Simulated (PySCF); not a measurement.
# The cost of calculations on C6H6F2O2

C6H6F2O2 (SMILES CC1=C(OC(F)F)CC1=O) has 16 atoms, and is taken here as neutral and with spin multiplicity 1. An NMR calculation at the PBE0/pcSseg-1 level (200 basis functions) finished in 30 s in PySCF, on 1 thread of an Arm Neoverse V2.

Neighbour distances: C–F 1.33 to 1.35 Å, C–O 1.19 to 1.36 Å, C–C 1.35 to 1.55 Å, C–H 1.09 to 1.11 Å. NMR calculations, run with PySCF 2.14.0 (with in-house routines). Settings: pcSseg-1 (200 functions); density fitting. Each one ran with 1 thread of an Arm Neoverse V2.

| Method | Mean C shielding (ppm) | Mean H shielding (ppm) | HOMO–LUMO gap (eV) | Wall time | Notes |
| --- | --- | --- | --- | --- | --- |
| PW91 | 69.0 | 28.44 | 3.64 | 39 s |  |
| PBE0 | 74.6 | 28.53 | 6.20 | 30 s | also field gradients |

No cost ratio is given, since the runs differ in settings.

Times are wall-clock times, each measured once on a shared host, where other jobs can slow it. The results hold for the settings shown, and need not be converged.
